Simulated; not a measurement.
# Sr7: results and run times by method

Sr7 has 7 atoms, and is taken here with a charge of +1 and with spin multiplicity 2. A run at the RPA@PBE/def2-TZVP level (231 basis functions) took 77 s, on 4 threads of an Intel Xeon at 2.5 GHz, building on an earlier run. Every run below took under five minutes.

Neighbour distances: Sr–Sr 3.98 to 4.30 Å. Single points, run with an electronic-structure code. Settings: def2-TZVP (231 functions); unrestricted; no search from other starts; core potential; started from an earlier run. Each one ran with 4 threads of an Intel Xeon at 2.5 GHz.

| Method | Energy (hartree) | Correlation energy (hartree) | Wall time | Notes |
| --- | --- | --- | --- | --- |
| BLYP | −214.52653 | – | 1.8 min |  |
| revPBE | −214.98031 | – | 64 s |  |
| r²SCAN | −214.85778 | – | 2.7 min |  |
| HF | −212.32931 | – | 85 s |  |
| PBE0 | −214.74031 | – | 1.9 min |  |
| MP2 | −213.47055 | −1.14122 | 2.2 min | no frozen orbitals |
| RPA@PBE | −214.12088 | −1.89138 | 77 s | no frozen orbitals |

No ratio to BLYP is drawn for the higher levels, because of a start from an earlier run. ⟨S²⟩ of the unrestricted determinant reaches 3.81, against 0.75 for a pure spin state.

The RPA@PBE run was launched with `dft run in.yaml --threads 4 --pin off --events-out ev --progress --plain --max-ram 4787MiB`.

Each time is the wall time of a single run on a shared host, where other jobs can slow it. The program was a development build of December 2026, and later builds may differ in speed. Results belong to these settings; their convergence is not shown here.
